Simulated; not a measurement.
# MoH3O4 at 3 levels of theory: results, times and hardware

MoH3O4 has 8 atoms, and is taken here with a charge of −1 and with spin multiplicity 3, which need not be its ground state. A run at the PBE0-D4/def2-TZVPD level (227 basis functions) finished in 9.0 s, on 4 threads of an Arm Neoverse V1. Every run below took under a minute.

Neighbour distances: Mo–O 1.68 to 1.89 Å, O–H 0.97 Å. Single points, computed with an electronic-structure code. Settings: def2-TZVPD (227 functions); unrestricted; no search from other starts; core potential. Hardware for each run: 4 threads of an Arm Neoverse V1.

| Method | Energy (hartree) | Wall time | Notes |
| --- | --- | --- | --- |
| PBE-D4 | −370.94427 | 8.5 s | started from an earlier run |
| PBE0-D4 | −370.87452 | 9.0 s |  |
| ωB97X-V | −371.05026 | 27 s | started from an earlier run |

No ratio to PBE-D4 is drawn for PBE0-D4 or ωB97X-V, because of different settings or a start from an earlier run. The highest filled level lies above zero in at least one run, where the extra charge is then held only by the finite basis.

The PBE0-D4 run was launched with `dft run in.yaml --threads 4 --pin off --events-out ev --progress --plain --max-ram 4787MiB`.

Each time is the wall time of a single run on a host shared with other jobs, which makes it rough. The times of the program are those of a development build of December 2026. The results hold for the settings shown, and need not be converged.
